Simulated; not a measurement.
# Timings for C5H7ClF2O: HF and r²SCAN

C5H7ClF2O (SMILES CC(=CCl)C(F)OCF) has 16 atoms, and is taken here as neutral and with spin multiplicity 1. A run at the r²SCAN-D4/def2-SVP level (165 basis functions) took 3.3 s, on 4 threads of an Arm Neoverse V1. Every run below took under ten seconds.

Neighbour distances include: C–Cl 1.71 Å, C–F 1.37 to 1.39 Å, C–O 1.38 to 1.39 Å, C–C 1.33 to 1.51 Å. Single points, computed with an electronic-structure code. Each run used 4 threads of an Arm Neoverse V1.

| Method | Basis | Energy (hartree) | Wall time | Notes |
| --- | --- | --- | --- | --- |
| r²SCAN-D4 | def2-SVP (165 functions) | −929.06405 | 3.3 s | no search from other starts |
| HF | STO-3G (56 functions) | −915.56553 | 0.28 s |  |

No cost ratio is given, since the runs differ in settings.

The r²SCAN-D4/def2-SVP run was launched with `dft run input.yaml --threads 4 --pin off --max-ram 7830MiB --events-out events.jsonl --progress --plain --runs-dir runs`.

Each time is the wall time of a single run on a shared host, where other jobs can slow it. The program was a development build of December 2026, and later builds may differ in speed. Unless noted, its times include a search for a lower state from other starts. The results hold for the settings shown, and need not be converged.
